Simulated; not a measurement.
# C4HF5 at 11 levels of theory: results, times and hardware

C4HF5 (SMILES FC(F)=CC(F)=C(F)F) has 10 atoms, and is taken here as neutral and with spin multiplicity 1. A run at the CCSD(T)/def2-SVP level (131 basis functions) took 8.5 s, on 4 threads of an Intel Xeon 6975P-C (Granite Rapids). Every run below took under ten seconds.

Neighbour distances: C–F 1.31 to 1.34 Å, C–C 1.33 to 1.44 Å, C–H 1.08 Å. Single points, run with an electronic-structure code. Each run used 4 threads of an Intel Xeon 6975P-C (Granite Rapids).

| Method | Basis | Energy (hartree) | Correlation energy (hartree) | HOMO–LUMO gap (eV) | Dipole (D) | Wall time | Notes |
| --- | --- | --- | --- | --- | --- | --- | --- |
| LDA | def2-TZVPP (293 functions) | −647.93423 | – | 3.87 | – | 1.0 s |  |
| BLYP-D4 | def2-TZVPP (293 functions) | −652.39098 | – | 3.91 | – | 1.4 s |  |
| B97M-V | def2-TZVPP (293 functions) | −652.28126 | – | 4.45 | – | 5.5 s |  |
| r²SCAN-D4 | def2-TZVPP (293 functions) | −652.17028 | – | 4.28 | 1.17 | 3.0 s | also forces |
| BHLYP-D4 | def2-TZVPP (293 functions) | −652.18250 | – | 8.16 | – | 2.5 s |  |
| HSE06-D4 | def2-TZVPP (293 functions) | −651.78173 | – | 5.24 | – | 2.7 s |  |
| PBE0-D4 | def2-TZVPP (293 functions) | −651.80930 | – | 6.01 | – | 2.4 s |  |
| B2PLYP | def2-TZVPP (293 functions) | −652.05894 | – | – | – | 5.5 s | 9 frozen orbitals |
| MP2 | def2-TZVPP (293 functions) | −651.28753 | −1.83976 | – | – | 4.2 s | 9 frozen orbitals |
| RPA@PBE | def2-TZVPP (293 functions) | −652.10582 | −2.77163 | – | – | 5.5 s | 9 frozen orbitals |
| CCSD(T) | def2-SVP (131 functions) | −650.12995 | −1.48330 | – | – | 8.5 s | 9 frozen orbitals |

With matching settings and hardware, B2PLYP/def2-TZVPP took about 5.5 times as long as LDA/def2-TZVPP, MP2/def2-TZVPP about 4.2 times and RPA@PBE/def2-TZVPP about 5.5 times. No ratio to LDA/def2-TZVPP is drawn for r²SCAN-D4/def2-TZVPP or CCSD(T)/def2-SVP, since the runs differ in settings.

The CCSD(T)/def2-SVP run was launched with `dft run in.yaml --threads 4 --pin off --events-out ev --progress --plain --max-ram 11315MiB`.

Each time is the wall time of a single run on a shared host, where other jobs can slow it. The times of the program are those of a development build of December 2026. Unless noted, its times include a search for a lower state from other starts. Results belong to these settings; their convergence is not shown here.
